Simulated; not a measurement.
# Tl2H2 at 9 levels of theory: results, times and hardware

Tl2H2 has 4 atoms, and is taken here with a charge of −1 and with spin multiplicity 2. A run at the CCSD(T)/def2-TZVPPD level (146 basis functions) finished in 27 s, on 4 threads of an AMD EPYC 9R45 (Zen 5), building on an earlier run. Every run below took under a minute.

Neighbour distances: Tl–Tl 3.07 Å, Tl–H 2.11 Å. Single points, run with an electronic-structure code. Settings: unrestricted; no search from other starts; core potential. Each one ran with 4 threads of an AMD EPYC 9R45 (Zen 5).

| Method | Basis | Energy (hartree) | Correlation energy (hartree) | Wall time | Notes |
| --- | --- | --- | --- | --- | --- |
| PBE-D4 | def2-TZVPD (130 functions) | −346.33500 | – | 0.70 s | started from an earlier run |
| r²SCAN-D4 | def2-SVPD (80 functions) | −346.40894 | – | 1.1 s | also forces |
| HF | def2-TZVPD (130 functions) | −344.17737 | – | 0.70 s | started from an earlier run |
| CAM-B3LYP-D4 | def2-TZVPD (130 functions) | −346.18537 | – | 1.2 s | started from an earlier run |
| PBE0-D4 | def2-TZVPD (130 functions) | −346.25759 | – | 0.95 s | started from an earlier run |
| r²SCANh-D4 | def2-TZVPD (130 functions) | −346.37365 | – | 1.7 s | started from an earlier run |
| MP2 | def2-TZVPD (130 functions) | −344.95833 | −0.78095 | 0.85 s | 8 frozen orbitals; started from an earlier run |
| RPA@PBE | def2-TZVPD (130 functions) | −345.15343 | −1.01797 | 1.5 s | 8 frozen orbitals; started from an earlier run |
| CCSD(T) | def2-TZVPPD (146 functions) | −344.94262 | −0.76484 | 27 s | 8 frozen orbitals; started from an earlier run |

No ratio to PBE-D4/def2-TZVPD is drawn for the higher levels, because of different settings or a start from an earlier run. The highest filled level lies above zero in at least one run, where the extra charge is then held only by the finite basis.

The CCSD(T)/def2-TZVPPD run was launched with `dft run in.yaml --threads 4 --pin off --events-out ev --progress --plain --max-ram 3916MiB`.

Times are wall-clock times, each measured once on a shared host, where other jobs can slow it. The times of the program are those of a development build of December 2026. Results belong to these settings; their convergence is not shown here.
